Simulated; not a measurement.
# The cost of calculations on CH6ClPSi

CH6ClPSi (SMILES C[SiH](P)Cl) has 10 atoms, and is taken here as neutral and with spin multiplicity 1. A geometry optimisation at the B3LYP-D4/def2-SVP level (98 basis functions) finished in 36 s, on 1 thread of an Intel Xeon Platinum 8375C (Ice Lake).

Neighbour distances at the start include: Si–Cl 2.09 Å, Si–P 2.28 Å, Si–C 1.88 Å, P–H 1.44 Å. Geometry optimisations, run with an electronic-structure code. Settings: def2-SVP (98 functions).

| Method | Energy (hartree) | Dipole (D) | Wall time | Hardware |
| --- | --- | --- | --- | --- |
| HF | −1130.22665 | 2.61 | 18 s | 1 thread, Arm Neoverse V2 |
| B3LYP-D4 | −1132.51988 | 2.32 | 36 s | 1 thread, Intel Xeon Platinum 8375C (Ice Lake) |

No cost ratio is given, since the runs differ in hardware.

The B3LYP-D4 run was launched with `dft run input.yaml --threads 1 --pin off --max-ram 2560MiB --backend cpu --events-out ev --progress --plain --runs-dir out`.

Times are wall-clock times, each measured once on a host shared with other jobs, which makes it rough. The program was a development build of December 2026, and later builds may differ in speed. Unless noted, its times include a search for a lower state from other starts. Results belong to these settings; their convergence is not shown here.
